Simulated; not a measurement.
# What PBE and HSE06 cost for MgSiN2

The system is a crystal of composition MgSiN2. A run at the HSE06 level (8 atoms, 6×4×4 k mesh) took 2.4 min, on one NVIDIA H100 GPU and 2 threads of an AMD EPYC 7R13 (Zen 3). Every run below took under five minutes.

Cell: 8 atoms, space group Pmmn, edges of 2.769, 4.185 and 5.861 Å, angles of 90°, 8.49 Å³ per atom. Single points with forces, stress and bands on a path, run with an electronic-structure code. Settings: no spin polarisation.

| Method | Basis | k mesh | Gap (eV) | Pressure (GPa) | Largest force (eV/Å) | Wall time | Hardware | Notes |
| --- | --- | --- | --- | --- | --- | --- | --- | --- |
| PBE | PAW, 420 eV | 10×6×4 | 3.68 | 6.1 | 0.136 | 12 s | 2 threads, AMD EPYC 7R13 (Zen 3) | also fields on a grid |
| r²SCAN | PAW, 500 eV | 10×6×4 | 4.33 | 0.0 | 0.002 | 20 s | 2 threads, AMD EPYC 7R13 (Zen 3) | also fields on a grid |
| HSE06 | PAW, 420 eV | 6×4×4 | 4.98 | −2.2 | 0.128 | 2.4 min | 1 × NVIDIA H100 + 2 threads, AMD EPYC 7R13 (Zen 3) |  |
| PBE0 | PAW, 420 eV | 6×4×4 | 5.73 | −2.2 | 0.131 | 1.7 min | 1 × NVIDIA H100 + 2 threads, AMD EPYC 7R13 (Zen 3) |  |

No ratio to PBE is drawn for r²SCAN, HSE06 or PBE0, since the runs differ in hardware or settings. A busy host probably lengthened the runs of PBE and r²SCAN.

Starting cell: 8 atoms, space group Pmmn, edges of 2.791, 4.224 and 5.917 Å, angles of 90°, 8.72 Å³ per atom. Relaxation of cell and atoms, computed with an electronic-structure code. Settings: plane waves to 500 eV with PAW; an 8×6×4 k mesh; no spin polarisation. r²SCAN took 65 s on 2 threads of an AMD EPYC 7R13 (Zen 3). Result: relaxed volume 8.49 Å³/atom, gap 4.33 eV.

The r²SCAN (relaxation) run was launched with `dft run input.yaml --threads 2 --pin off --max-ram 18432MiB --backend cpu --events-out ev --progress --plain --runs-dir out`.

Times are wall-clock times, each measured once on a shared host, where other jobs can slow it. Other jobs may have used the GPU too. The times of the program are those of a development build of December 2026. Gaps are read on the k mesh, which can miss the band edges. The results hold for the settings shown, and need not be converged.
